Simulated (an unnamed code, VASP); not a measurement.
# Zn6Al6P6S6: PBEsol and HSE06

The system is an interface cell of composition Zn6Al6P6S6. A run at the HSE06 level (24 atoms, 6×4×1 k mesh) took 62 s in the unnamed code, on 8 threads of an AMD EPYC 9R45 (Zen 5).

Cell: 24 atoms, edges of 3.784, 6.203 and 19.982 Å, angles of 90°. Single point with fields on a grid, computed with the unnamed code. Settings: plane waves to 420 eV with PAW (an earlier set); a 6×4×1 k mesh; no spin polarisation. HSE06 took 62 s on 8 threads of an AMD EPYC 9R45 (Zen 5). Result: gap 2.94 eV.

The cell is the same as above. Single point with forces and stress, computed with VASP 6.6.1. Settings: plane waves to 400 eV with PAW (Al, P, S, Zn); an 8×4×2 k mesh; no spin polarisation; PBEsol. Result: gap 2.01 eV, largest force 0.016 eV/Å.

The HSE06 run was launched with `dft run input.yaml --threads 8 --pin off --max-ram 22528MiB --backend cpu --events-out ev --progress --plain --runs-dir out`.

Times are wall-clock times, each measured once on a host shared with other jobs, which makes it rough. The times of the unnamed code are those of a development build of December 2026. Gaps lie between the cell's highest filled and lowest empty level on the k mesh. Results belong to these settings; their convergence is not shown here.
